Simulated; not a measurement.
# The cost of calculations on EuAuBi

The system is a crystal of composition EuAuBi. A relaxation of cell and atoms at the r²SCAN level (6 atoms, 9×9×4 k mesh) needed 73 s, on 8 threads of an Intel Xeon 6975P-C (Granite Rapids). Every run below took under five minutes.

Starting cell: 6 atoms, space group P6_3mc, edges of 4.862, 4.862 and 8.329 Å, angles of 90°, 90° and 120°, 28.42 Å³ per atom. Relaxations of cell and atoms, computed with an electronic-structure code. Further output: populations. Settings: a 9×9×4 k mesh; spin-polarised.

| Method | Basis | Relaxed volume (Å³/atom) | Gap (eV) | Net moment (μB) | Wall time | Hardware | Notes |
| --- | --- | --- | --- | --- | --- | --- | --- |
| PBE | PAW, 420 eV | 28.09 | none | 13.98 | 92 s | 8 threads, Arm Neoverse V2 |  |
| PBEsol | PAW, 420 eV | 26.19 | none | 13.98 | 95 s | 8 threads, Intel Xeon Platinum 8375C (Ice Lake) |  |
| r²SCAN | PAW, 500 eV | 27.99 | none | 13.96 | 73 s | 8 threads, Intel Xeon 6975P-C (Granite Rapids) | also fields on a grid |

No ratio to PBE is drawn for r²SCAN, since the runs differ in hardware and settings.

The r²SCAN run was launched with `dft run input.yaml --threads 8 --pin off --max-ram 14336MiB --backend cpu --events-out ev --progress --plain --runs-dir out`.

Each time is the wall time of a single run on a host shared with other jobs, which makes it rough. The program was a development build of December 2026, and later builds may differ in speed. Some runs may not have reached the lowest state. Results belong to these settings; their convergence is not shown here.
